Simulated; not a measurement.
# What PBE and MP2 cost for C6F3O5Tc

C6F3O5Tc has 15 atoms, and is taken here as neutral and with spin multiplicity 1. A run at the MP2/def2-SVP level (227 basis functions) took 16 s, on 4 threads of an Intel Xeon at 2.5 GHz, building on an earlier run. Every run below took under five minutes.

Neighbour distances: Tc–C 1.98 to 2.22 Å, C–F 1.37 Å, C–O 1.15 to 1.16 Å. Single points, run with an electronic-structure code. Settings: no search from other starts; started from an earlier run. Hardware for each run: 4 threads of an Intel Xeon at 2.5 GHz.
- PBE-D4 (def2-TZVP, 474 functions; core potential): 19 s; energy −984.80852 hartree, HOMO–LUMO gap 3.84 eV
- r²SCAN-D4 (def2-TZVP, 474 functions; core potential): 29 s; energy −985.29583 hartree, HOMO–LUMO gap 4.22 eV
- HF (STO-3G, 97 functions): 7.0 s; energy −5050.90728 hartree, HOMO–LUMO gap 10.71 eV
- PBE0-D4 (def2-TZVP, 474 functions; core potential; also forces): 70 s; energy −984.70352 hartree, HOMO–LUMO gap 6.02 eV, dipole 3.24 D
- r²SCANh-D4 (def2-TZVP, 474 functions; core potential): 56 s; energy −985.20167 hartree, HOMO–LUMO gap 5.05 eV
- MP2 (def2-SVP, 227 functions; 14 frozen orbitals; core potential): 16 s; energy −981.96343 hartree, correlation energy −2.68405 hartree

No ratio to PBE-D4/def2-TZVP is drawn for the higher levels, because of different settings or a start from an earlier run.

The MP2/def2-SVP run was launched with `dft run in.yaml --threads 4 --pin off --events-out ev --progress --plain --max-ram 9574MiB`.

Times are wall-clock times, each measured once on a shared host, where other jobs can slow it. The program was a development build of December 2026, and later builds may differ in speed. Results belong to these settings; their convergence is not shown here.
